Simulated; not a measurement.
How long does PBE0 take for C2H9AlO?

C2H9AlO has 13 atoms, and is taken here as neutral and with spin multiplicity 3, which need not be its ground state. A run at the PBE0-D4/def2-TZVP level (184 basis functions) finished in 15 s, on 4 threads of an Arm Neoverse N1. Every run below took under a minute.

Neighbour distances: Al–O 2.00 Å, C–O 1.42 Å, Al–H 1.60 to 1.61 Å, C–H 1.10 Å. Single points, computed with an electronic-structure code. Settings: def2-TZVP (184 functions); unrestricted; no search from other starts. Each one ran with 4 threads of an Arm Neoverse N1.

Method     Energy (hartree)  Wall time  Notes
PBE-D4     −398.77845        6.0 s      started from an earlier run
r²SCAN-D4  −398.98960        11 s       started from an earlier run
PBE0-D4    −398.80553        15 s

No ratio to PBE-D4 is drawn for r²SCAN-D4 or PBE0-D4, because of different settings or a start from an earlier run.

The PBE0-D4 run was launched with:
    dft run in.yaml --threads 4 --pin off --events-out ev --progress --plain --max-ram 3916MiB

Times are wall-clock times, each measured once on a host shared with other jobs, which makes it rough. The program was a development build of December 2026, and later builds may differ in speed. Results belong to these settings; their convergence is not shown here.
